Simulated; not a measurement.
Timings for YbCoGa5: PBE and r²SCAN

The system is a periodic cell of composition YbCoGa5. A run at the r²SCAN level (21 atoms, 4×3×4 k mesh) took 15 s, on 8 threads of an Intel Xeon 6975P-C (Granite Rapids). Every run below took under a minute.

Cell: 21 atoms, space group P4/mmm, edges of 5.886, 6.690 and 9.306 Å, angles of 90°, 108.4° and 90°, 16.55 Å³ per atom. Single point with forces, stress and fields on a grid, computed with an electronic-structure code. Settings: plane waves to 500 eV with PAW; a 4×3×4 k mesh; no spin polarisation. r²SCAN took 15 s on 8 threads of an Intel Xeon 6975P-C (Granite Rapids). Result: no gap, pressure 0.0 GPa, largest force 0.014 eV/Å.

Another cell: 21 atoms, space group P4/mmm, edges of 5.956, 6.791 and 9.416 Å, angles of 90°, 108.4° and 90°, 17.20 Å³ per atom. Single point with forces and stress, run with an electronic-structure code. Settings: plane waves to 420 eV with PAW; a 4×3×4 k mesh; no spin polarisation. PBE took 16 s on 8 threads of an Arm Neoverse V1. Result: no gap, pressure 0.0 GPa, largest force 0.016 eV/Å.

The r²SCAN run was launched with:
    dft run input.yaml --threads 8 --pin off --max-ram 14336MiB --backend cpu --events-out ev --progress --plain --runs-dir out

Times are wall-clock times, each measured once on a host shared with other jobs, which makes it rough. The times of the program are those of a development build of December 2026. Results belong to these settings; their convergence is not shown here.
